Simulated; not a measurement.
# CH3CuF3P: results and run times by method

CH3CuF3P (SMILES [CH3][Cu-][P+](F)(F)F) has 9 atoms, and is taken here as neutral and with spin multiplicity 1. A run at the CCSD(T)/def2-TZVPP level (272 basis functions) finished in 3.7 min, on 4 threads of an Intel Xeon Platinum 8375C (Ice Lake). Every run below took under five minutes.

Neighbour distances: Cu–P 2.16 Å, Cu–C 1.92 Å, P–F 1.55 Å, C–H 1.09 Å. Single points, computed with an electronic-structure code. Hardware for each run: 4 threads of an Intel Xeon Platinum 8375C (Ice Lake).

| Method | Basis | Energy (hartree) | Correlation energy (hartree) | HOMO–LUMO gap (eV) | Dipole (D) | Wall time | Notes |
| --- | --- | --- | --- | --- | --- | --- | --- |
| LDA | def2-TZVPP (272 functions) | −2315.33830 | – | 3.18 | – | 1.2 s |  |
| revPBE-D4 | def2-TZVPP (272 functions) | −2321.34810 | – | 3.21 | – | 1.9 s |  |
| B97M-V | def2-TZVPP (272 functions) | −2321.07351 | – | 3.39 | – | 7.5 s |  |
| r²SCAN-D4 | def2-TZVPP (272 functions) | −2321.43269 | – | 3.44 | 2.56 | 4.0 s | also forces |
| BHLYP-D4 | def2-TZVPP (272 functions) | −2321.40326 | – | 6.83 | – | 3.4 s |  |
| HSE06-D4 | def2-TZVPP (272 functions) | −2320.87626 | – | 4.24 | – | 3.4 s |  |
| PBE0-D4 | def2-TZVPP (272 functions) | −2320.90071 | – | 5.03 | – | 3.3 s |  |
| PBE-QIDH | def2-TZVPP (272 functions) | −2320.51729 | – | – | – | 6.0 s | 18 frozen orbitals |
| MP2 | def2-QZVPP (488 functions) | −2319.68899 | −1.76951 | – | – | 19 s | 18 frozen orbitals |
| RPA@PBE | def2-TZVPP (272 functions) | −2320.06231 | −2.33082 | – | – | 7.5 s | 18 frozen orbitals |
| CCSD(T) | def2-TZVPP (272 functions) | −2319.48555 | −1.63414 | – | – | 3.7 min | 18 frozen orbitals |

On like hardware and at like settings, PBE-QIDH/def2-TZVPP took about 4.8 times as long as LDA/def2-TZVPP, RPA@PBE/def2-TZVPP about 6.0 times and CCSD(T)/def2-TZVPP about 180 times. No ratio to LDA/def2-TZVPP is drawn for r²SCAN-D4/def2-TZVPP or MP2/def2-QZVPP, since the runs differ in settings.

The CCSD(T)/def2-TZVPP run was launched with `dft run in.yaml --threads 4 --pin off --events-out ev --progress --plain --max-ram 11315MiB`.

Times are wall-clock times, each measured once on a shared host, where other jobs can slow it. The program was a development build of December 2026, and later builds may differ in speed. Unless noted, its times include a search for a lower state from other starts. Results belong to these settings; their convergence is not shown here.
